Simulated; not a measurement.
What PBE and PBE0 cost for Li2Al4

Li2Al4 has 6 atoms, and is taken here with a charge of −1 and with spin multiplicity 2. A run at the PBE0-D4/def2-TZVPD level (206 basis functions) finished in 19 s, on 4 threads of an AMD EPYC 7B13 (Zen 3), building on an earlier run.

Neighbour distances: Al–Al 2.51 to 2.63 Å, Li–Al 2.71 to 3.02 Å. Single points, run with an electronic-structure code. Settings: def2-TZVPD (206 functions); unrestricted; no search from other starts; started from an earlier run. Each one ran with 4 threads of an AMD EPYC 7B13 (Zen 3).

Method     Energy (hartree)  Wall time
PBE-D4     −984.26421        8.5 s
r²SCAN-D4  −984.71020        25 s
PBE0-D4    −984.34085        19 s

No ratio to PBE-D4 is drawn for r²SCAN-D4 or PBE0-D4, because of a start from an earlier run. The highest filled level lies above zero in at least one run, where the extra charge is then held only by the finite basis.

The PBE0-D4 run was launched with:
    dft run in.yaml --threads 4 --pin off --events-out ev --progress --plain --max-ram 3916MiB

Times are wall-clock times, each measured once on a shared host, where other jobs can slow it. The times of the program are those of a development build of December 2026. Results belong to these settings; their convergence is not shown here.
